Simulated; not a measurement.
# LaHf7O16: results and run times by method

The system is a supercell of composition LaHf7O16 with a charge of −1 per cell. A run at the HSE06 level (24 atoms, 1×1×1 shifted k mesh) finished in 20 s, on one NVIDIA H100 GPU and 2 threads of an AMD EPYC 7R13 (Zen 3), building on an earlier run. Every run below took under a minute.

Cell: 24 atoms, edges of 7.471, 6.784 and 7.336 Å, angles of 63.8°, 65.7° and 61.7°, 11.83 Å³ per atom. Single points with forces, run with an electronic-structure code. Settings: a 1×1×1 shifted k mesh; no spin polarisation. Hardware for each run: one NVIDIA H100 GPU and 2 threads of an AMD EPYC 7R13 (Zen 3).

| Method | Basis | Gap (eV) | Largest force (eV/Å) | Wall time | Notes |
| --- | --- | --- | --- | --- | --- |
| PBE | PAW (an earlier set), 550 eV | 4.69 | 0.009 | 3.5 s |  |
| r²SCAN | PAW (an earlier set), 500 eV | 5.19 | 0.280 | 6.7 s |  |
| HSE06 | PAW (an earlier set), 420 eV | 6.37 | 0.219 | 20 s | started from an earlier run; also populations and analysis of states |

No ratio to PBE is drawn for r²SCAN or HSE06, since the runs differ in settings.

Times are wall-clock times, each measured once on a shared host, where other jobs can slow it. Other jobs may have used the GPU too. The times of the program are those of a development build of December 2026. Gaps lie between the cell's highest filled and lowest empty level on the k mesh. The 1×1×1 mesh is coarse, and a denser one would cost more. Results belong to these settings; their convergence is not shown here.
